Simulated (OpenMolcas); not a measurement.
# BNH3O2 at 5 levels of theory: results, times and hardware

BNH3O2 (SMILES NB([O])O) has 7 atoms, and is taken here as neutral and with spin multiplicity 2. A run at the PBE0/def2-SVP level (71 basis functions) took 32 s in OpenMolcas, on 1 thread of an Arm Neoverse V2. Every run below took under a minute.

Neighbour distances: B–O 1.29 to 1.35 Å, B–N 1.51 Å, O–H 0.96 Å, N–H 1.01 Å. Single points with forces, computed with OpenMolcas 26.06. Settings: unrestricted. Each one ran with 1 thread of an Arm Neoverse V2.

| Method | Basis | Energy (hartree) | Dipole (D) | Wall time | Notes |
| --- | --- | --- | --- | --- | --- |
| PBE | cc-pVDZ (71 functions) | −231.66552 | 1.33 | 36 s |  |
| r²SCAN | cc-pVDZ (71 functions) | −231.81389 | 1.19 | 59 s |  |
| HF | def2-SVP (71 functions) | −230.50632 | 1.38 | 6.3 s |  |
| B3LYP | 6-31G* (66 functions) | −231.90687 | 1.10 | 32 s | Cartesian functions |
| PBE0 | def2-SVP (71 functions) | −231.48405 | 1.06 | 32 s |  |

At the same numerical settings on the same kind of machine, r²SCAN/cc-pVDZ took about 1.6 times as long as PBE/cc-pVDZ. No ratio to PBE/cc-pVDZ is drawn for B3LYP/6-31G* or PBE0/def2-SVP, since the runs differ in settings.

The PBE0/def2-SVP run was launched with `pymolcas test.inp > test.log`.

Each time is the wall time of a single run on a host shared with other jobs, which makes it rough. Results belong to these settings; their convergence is not shown here.
